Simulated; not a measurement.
# How long does CCSD(T) take for SnSi2H5Cl?

SnSi2H5Cl has 9 atoms, and is taken here as neutral and with spin multiplicity 1. A run at the CCSD(T)/def2-SVP level (105 basis functions) took 5.7 s, on 2 threads of an Intel Xeon 6975P-C (Granite Rapids). Every run below took under ten seconds.

Neighbour distances: Sn–Cl 2.99 Å, Sn–Si 2.63 to 2.69 Å, Si–Cl 2.18 Å, Si–H 1.49 to 1.50 Å. Single points, computed with an electronic-structure code. Settings: core potential. Hardware for each run: 2 threads of an Intel Xeon 6975P-C (Granite Rapids).
- MP2 (def2-TZVPP, 246 functions; 19 frozen orbitals): 5.7 s; energy −1254.44664 hartree, correlation energy −0.75345 hartree
- CCSD(T) (def2-SVP, 105 functions; 19 frozen orbitals): 5.7 s; energy −1253.83001 hartree, correlation energy −0.50564 hartree

No ratio is drawn from the two times, since the runs differ in settings.

Another geometry was used too. Neighbour distances: Sn–Cl 2.65 Å, Sn–Si 2.55 to 2.62 Å, Si–Cl 2.25 Å, Si–H 1.47 Å. Single point, computed with an electronic-structure code. Settings: def2-SVP (105 functions); no search from other starts; core potential. r²SCAN-D4 took 1.4 s on 2 threads of an Intel Xeon 6975P-C (Granite Rapids). Result: energy −1256.18319 hartree, HOMO–LUMO gap 3.05 eV.

The CCSD(T)/def2-SVP run was launched with `dft run input.yaml --threads 2 --pin off --max-ram 4350MiB --events-out events.jsonl --progress --plain --runs-dir runs`.

Times are wall-clock times, each measured once on a host shared with other jobs, which makes it rough. The times of the program are those of a development build of December 2026. Unless noted, its times include a search for a lower state from other starts. Results belong to these settings; their convergence is not shown here.
